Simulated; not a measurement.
Cs2I2 at 11 levels of theory: results, times and hardware

Cs2I2 has 4 atoms, and is taken here with a charge of +1 and with spin multiplicity 2. A run at the CCSD(T)/def2-SVP level (100 basis functions) took 47 s, on 4 threads of an Arm Neoverse V1, building on an earlier run.

Neighbour distances: Cs–I 3.81 Å, I–I 3.35 Å. Single points, computed with an electronic-structure code. Settings: unrestricted; no search from other starts; core potential; started from an earlier run. Hardware for each run: 4 threads of an Arm Neoverse V1.

Method     Basis                      Energy (hartree)  Correlation energy (hartree)  Wall time  Notes
BLYP-D4    def2-TZVP (158 functions)  −635.54952        –                             6.0 s
PBE-D4     def2-TZVP (158 functions)  −635.70937        –                             5.0 s      also forces
B97M-V     def2-TZVP (158 functions)  −635.71405        –                             22 s
r²SCAN-D4  def2-TZVP (158 functions)  −635.97893        –                             12 s
HF         def2-TZVP (158 functions)  −633.06177        –                             3.9 s
B3LYP-D4   def2-TZVP (158 functions)  −635.93062        –                             8.5 s
HSE06-D4   def2-TZVP (158 functions)  −635.74328        –                             8.0 s
PBE0-D4    def2-TZVP (158 functions)  −635.74924        –                             7.5 s
MP2        def2-TZVP (158 functions)  −634.25143        −1.18964                      4.5 s      8 frozen orbitals
RPA@PBE    def2-TZVP (158 functions)  −634.56763        −1.53243                      10 s       8 frozen orbitals
CCSD(T)    def2-SVP (100 functions)   −633.38195        −0.33467                      47 s       8 frozen orbitals

No ratio to PBE-D4/def2-TZVP is drawn for the higher levels, since the runs differ in settings.

The CCSD(T)/def2-SVP run was launched with:
    dft run in.yaml --threads 4 --pin off --events-out ev --progress --plain --max-ram 3916MiB

Each time is the wall time of a single run on a host shared with other jobs, which makes it rough. The times of the program are those of a development build of December 2026. The results hold for the settings shown, and need not be converged.
